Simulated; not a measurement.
# C2H5F2Si: results and run times by method

C2H5F2Si (SMILES CC[Si+](F)F) has 10 atoms, and is taken here with a charge of +1 and with spin multiplicity 1. A run at the CCSD(T)/def2-SVP level (99 basis functions) finished in 6.6 s, on 2 threads of an Arm Neoverse V1.

Neighbour distances: Si–F 1.57 Å, Si–C 1.83 Å, C–C 1.54 Å, C–H 1.10 to 1.11 Å. Single points, run with an electronic-structure code. Each run used 2 threads of an Arm Neoverse V1.

| Method | Basis | Energy (hartree) | Correlation energy (hartree) | HOMO–LUMO gap (eV) | Wall time | Notes |
| --- | --- | --- | --- | --- | --- | --- |
| PBE0 | def2-TZVPD (242 functions) | −567.93464 | – | 7.56 | 7.8 s | also forces |
| MP2 | def2-TZVPP (236 functions) | −567.37051 | −0.94187 | – | 4.2 s | 9 frozen orbitals |
| CCSD(T) | def2-SVP (99 functions) | −566.75452 | −0.79019 | – | 6.6 s | 9 frozen orbitals |

No ratio to PBE0/def2-TZVPD is drawn for MP2/def2-TZVPP or CCSD(T)/def2-SVP, since the runs differ in settings.

Another geometry was used too. Neighbour distances: Si–F 1.56 Å, Si–C 1.86 Å, C–C 1.55 Å, C–H 1.09 to 1.10 Å. Single point, run with an electronic-structure code. Settings: def2-SVP (99 functions); no search from other starts. r²SCAN-D4 took 2.4 s on 2 threads of an Arm Neoverse V1. Result: energy −567.72628 hartree.

The CCSD(T)/def2-SVP run was launched with `dft run input.yaml --threads 2 --pin off --max-ram 4350MiB --events-out events.jsonl --progress --plain --runs-dir runs`.

Each time is the wall time of a single run on a shared host, where other jobs can slow it. The program was a development build of December 2026, and later builds may differ in speed. Unless noted, its times include a search for a lower state from other starts. The results hold for the settings shown, and need not be converged.
